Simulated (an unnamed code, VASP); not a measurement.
# The cost of calculations on BaSrZr2O6

The system is a crystal of composition BaSrZr2O6. A run at the r²SCAN level (10 atoms, 4×4×2 k mesh) needed 26 s in the unnamed code, on 1 thread of an Arm Neoverse N1.

Cell: 10 atoms, space group P4/mmm, edges of 4.226, 4.226 and 8.452 Å, angles of 90°, 15.10 Å³ per atom. Single points with forces and stress, run with the unnamed code. Settings: no spin polarisation.
- PBE (plane waves to 420 eV with PAW; 6×6×4 mesh; also Bader charges and fields on a grid): 72 s on 2 threads of an Arm Neoverse N1; gap 3.20 eV, pressure −2.8 GPa, largest force 0.019 eV/Å
- r²SCAN (plane waves to 500 eV with PAW; 4×4×2 mesh): 26 s on 1 thread of an Arm Neoverse N1; gap 3.71 eV, pressure −5.5 GPa, largest force 0.027 eV/Å

No cost ratio is given, since the runs differ in hardware and settings.

The starting cell is the same as above. Relaxation of cell and atoms, computed with VASP 6.6.1. Settings: plane waves to 660 eV with PAW (Ba_sv, O, Sr_sv, Zr_sv); a 4×4×2 k mesh; no spin polarisation; r²SCAN. Result: relaxed volume 14.63 Å³/atom, gap 3.76 eV.

r²SCAN includes a first relaxation with PBE.

The r²SCAN (unnamed code) run was launched with `dft run input.yaml --threads 1 --pin off --max-ram 2560MiB --backend cpu --events-out ev --progress --plain --runs-dir out`.

Each time is the wall time of a single run on a shared host, where other jobs can slow it. The unnamed code was a development build of December 2026, and later builds may differ in speed. Gaps are read on the k mesh, which can miss the band edges. The results hold for the settings shown, and need not be converged.
